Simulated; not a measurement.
# Timings for CH5AlSn: HF and r²SCAN

CH5AlSn (SMILES [CH2]=[Sn+][AlH3-]) has 8 atoms, and is taken here as neutral and with spin multiplicity 1. A run at the r²SCAN-D4/def2-SVP level (83 basis functions) needed 2.9 s, on 1 thread of an Arm Neoverse V2. Every run below took under ten seconds.

Neighbour distances: Al–Sn 2.83 Å, Sn–C 2.02 Å, Al–H 1.57 to 1.58 Å, C–H 1.09 Å. Single points, computed with an electronic-structure code. Hardware for each run: 1 thread of an Arm Neoverse V2.
- r²SCAN-D4 (def2-SVP, 83 functions; no search from other starts; core potential): 2.9 s; energy −497.65600 hartree, HOMO–LUMO gap 2.00 eV
- HF (STO-3G, 46 functions): 0.60 s; energy −6242.46987 hartree

No ratio is drawn from the two times, since the runs differ in settings.

The r²SCAN-D4/def2-SVP run was launched with `dft run input.yaml --threads 1 --pin off --max-ram 2610MiB --events-out events.jsonl --progress --plain --runs-dir runs`.

Each time is the wall time of a single run on a shared host, where other jobs can slow it. The program was a development build of December 2026, and later builds may differ in speed. Unless noted, its times include a search for a lower state from other starts. The results hold for the settings shown, and need not be converged.
